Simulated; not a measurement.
# The cost of calculations on MgV2O4

The system is a periodic cell of composition MgV2O4. A run at the r²SCAN level (7 atoms, 8×6×6 k mesh) took 3.7 min, on 2 threads of an Arm Neoverse V2. Every run below took under five minutes.

Cell: 7 atoms, edges of 3.053, 5.232 and 5.270 Å, angles of 103.8°, 106.7° and 90.1°, 11.15 Å³ per atom. Single points with forces, stress, Bader charges, populations and fields on a grid, computed with an electronic-structure code. Settings: plane waves to 500 eV with PAW; an 8×6×6 k mesh; spin-polarised. Each one ran with 2 threads of an Arm Neoverse V2.

| Method | Gap (eV) | Pressure (GPa) | Largest force (eV/Å) | Net moment (μB) | Wall time |
| --- | --- | --- | --- | --- | --- |
| PBE | none | −7.4 | 0.352 | 4.00 | 85 s |
| r²SCAN | 0.36 | −9.9 | 0.571 | 4.00 | 3.7 min |

No ratio is drawn from the two times, since the runs differ in settings. r²SCAN gives a gap of 0.36 eV where PBE gives none.

The r²SCAN run was launched with `dft run input.yaml --threads 2 --pin off --max-ram 4096MiB --backend cpu --events-out ev --progress --plain --runs-dir out`.

Each time is the wall time of a single run on a host shared with other jobs, which makes it rough. The program was a development build of December 2026, and later builds may differ in speed. With spin, its times can include a search for a lower state. Gaps are read on the k mesh, which can miss the band edges. Results belong to these settings; their convergence is not shown here.
